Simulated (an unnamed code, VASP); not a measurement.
# The cost of calculations on AlBSb2

The system is a crystal of composition AlBSb2. A run at the HSE06 level (8 atoms, 4×2×4 k mesh) finished in 2.8 min in the unnamed code, on 4 threads of an Arm Neoverse V1.

Cell: 8 atoms, space group Pmn2_1, edges of 4.000, 8.186 and 5.705 Å, angles of 90°, 23.35 Å³ per atom. Single points with forces, stress and bands on a path, computed with the unnamed code. Settings: no spin polarisation. Each one ran with 4 threads of an Arm Neoverse V1.

| Method | Basis | k mesh | Gap (eV) | Pressure (GPa) | Largest force (eV/Å) | Wall time | Notes |
| --- | --- | --- | --- | --- | --- | --- | --- |
| PBE | PAW, 420 eV | 6×4×4 | 0.33 | 1.2 | 0.103 | 23 s | also fields on a grid |
| r²SCAN | PAW, 500 eV | 6×4×4 | 0.50 | 0.0 | 0.004 | 18 s |  |
| HSE06 | PAW, 420 eV | 4×2×4 | 0.86 | −0.7 | 0.086 | 2.8 min | also fields on a grid |
| PBE0 | PAW, 420 eV | 4×2×4 | 1.51 | −0.8 | 0.081 | 2.7 min | also fields on a grid |

No ratio to PBE is drawn for r²SCAN, HSE06 or PBE0, since the runs differ in settings.

Starting cell: 8 atoms, space group Pmn2_1, edges of 4.020, 8.230 and 5.733 Å, angles of 90°, 23.71 Å³ per atom. Relaxation of cell and atoms, computed with VASP 6.6.1. Settings: plane waves to 550 eV with PAW (Al, B, Sb); a 6×4×4 k mesh; no spin polarisation; r²SCAN. Result: relaxed volume 23.44 Å³/atom, gap 0.50 eV.

The HSE06 run was launched with `dft run input.yaml --threads 4 --pin off --max-ram 6451MiB --backend cpu --events-out ev --progress --plain --runs-dir out`.

Each time is the wall time of a single run on a shared host, where other jobs can slow it. The times of the unnamed code are those of a development build of December 2026. Gaps are read on the k mesh, which can miss the band edges. The results hold for the settings shown, and need not be converged.
